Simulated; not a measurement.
# What PBE and CCSDT(Q) cost for AlAsH4

AlAsH4 has 6 atoms, and is taken here as neutral and with spin multiplicity 5, which need not be its ground state. A run at the CCSDT(Q)/cc-pVDZ level (65 basis functions) took 3.4 min, on 1 thread of an Arm Neoverse V2.

Neighbour distances: Al–As 2.58 Å, As–H 1.52 Å, Al–H 1.60 to 1.65 Å. Single points, run with an electronic-structure code. Settings: unrestricted. Each run used 1 thread of an Arm Neoverse V2.

| Method | Basis | Energy (hartree) | Correlation energy (hartree) | Dipole (D) | Wall time | Notes |
| --- | --- | --- | --- | --- | --- | --- |
| PBE | cc-pVDZ (65 functions) | −2479.87257 | – | – | 8.5 s |  |
| r²SCAN | cc-pVDZ (65 functions) | −2480.31787 | – | 2.73 | 24 s | also forces |
| HF | cc-pVDZ (65 functions) | −2478.11373 | – | – | 6.5 s |  |
| B3LYP | cc-pVDZ (65 functions) | −2480.41293 | – | – | 6.5 s |  |
| CAM-B3LYP | cc-pVDZ (65 functions) | −2480.45716 | – | – | 6.0 s |  |
| ωB97X-V | cc-pVDZ (65 functions) | −2480.06852 | – | – | 25 s |  |
| B2PLYP | cc-pVDZ (65 functions) | −2479.78806 | – | – | 16 s | 19 frozen orbitals |
| RPA@PBE | cc-pVDZ (65 functions) | −2478.44220 | −0.36802 | – | 15 s | 19 frozen orbitals |
| BCCD | def2-mTZVP (70 functions) | −2478.30350 | −0.16994 | – | 16 s | 19 frozen orbitals |
| CCSDT(Q) | cc-pVDZ (65 functions) | −2478.31731 | −0.20358 | – | 3.4 min | 19 frozen orbitals |

No ratio to PBE/cc-pVDZ is drawn for the higher levels, because of different settings or searches for a lower state. The T1 diagnostic reaches 0.062, so coupled cluster is less dependable here than usual.

The CCSDT(Q)/cc-pVDZ run was launched with `dft run in.yaml --threads 1 --pin off --events-out ev --progress --plain --max-ram 2393MiB`.

Each time is the wall time of a single run on a host shared with other jobs, which makes it rough. The times of the program are those of a development build of December 2026. Unless noted, its times include a search for a lower state from other starts. Results belong to these settings; their convergence is not shown here.
